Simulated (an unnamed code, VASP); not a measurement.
# The cost of calculations on TaRu19

The system is a slab of composition TaRu19. A relaxation of the atoms at the r²SCAN+rVV10 level (20 atoms, 9×9×1 k mesh) finished in 4.1 min in the unnamed code, on 4 threads of an Intel Xeon 6975P-C (Granite Rapids).

Starting cell: 20 atoms, edges of 5.392, 5.392 and 20.519 Å, angles of 90°, 90° and 120°. Relaxation of the atoms, run with the unnamed code. Further output: fields on a grid. Settings: plane waves to 500 eV with PAW (an earlier set); a 9×9×1 k mesh; no spin polarisation. r²SCAN+rVV10 took 4.1 min on 4 threads of an Intel Xeon 6975P-C (Granite Rapids). Result: no gap.

Another structure of this composition: 20 atoms, edges of 5.440, 5.440 and 20.594 Å, angles of 90°, 90° and 120°. Single point with forces and stress, computed with VASP 6.6.1. Settings: plane waves to 400 eV with PAW (Ru_pv, Ta_pv); a 12×12×1 k mesh; no spin polarisation; PBE. Result: no gap, largest force 0.072 eV/Å.

The r²SCAN+rVV10 run was launched with `dft run input.yaml --threads 4 --pin off --max-ram 10240MiB --backend cpu --events-out ev --progress --plain --runs-dir out`.

Each time is the wall time of a single run on a host shared with other jobs, which makes it rough. The unnamed code was a development build of December 2026, and later builds may differ in speed. Results belong to these settings; their convergence is not shown here.
